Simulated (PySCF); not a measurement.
How long does PBE0 take for C6H15P2?

C6H15P2 (SMILES C=CC[P+](C)(P)CC) has 23 atoms, and is taken here with a charge of +1 and with spin multiplicity 1. An NMR calculation at the PBE0/pcSseg-1 level (225 basis functions) needed 49 s in PySCF, on 1 thread of an Arm Neoverse V2.

Neighbour distances include: P–P 2.20 Å, C–P 1.80 to 1.83 Å, C–C 1.33 to 1.52 Å, P–H 1.43 Å. NMR calculations, run with PySCF 2.14.0 (with in-house routines). Settings: pcSseg-1 (225 functions); density fitting. Each one ran with 1 thread of an Arm Neoverse V2.

Method     Mean C shielding (ppm)  Mean H shielding (ppm)  HOMO–LUMO gap (eV)  Wall time  Notes
CAM-B3LYP  125.3                   28.48                   9.31                66 s
PBE0       127.7                   28.32                   7.15                49 s       continuum solvent, chloroform

No cost ratio is given, since the runs differ in settings.

Each time is the wall time of a single run on a shared host, where other jobs can slow it. Results belong to these settings; their convergence is not shown here.
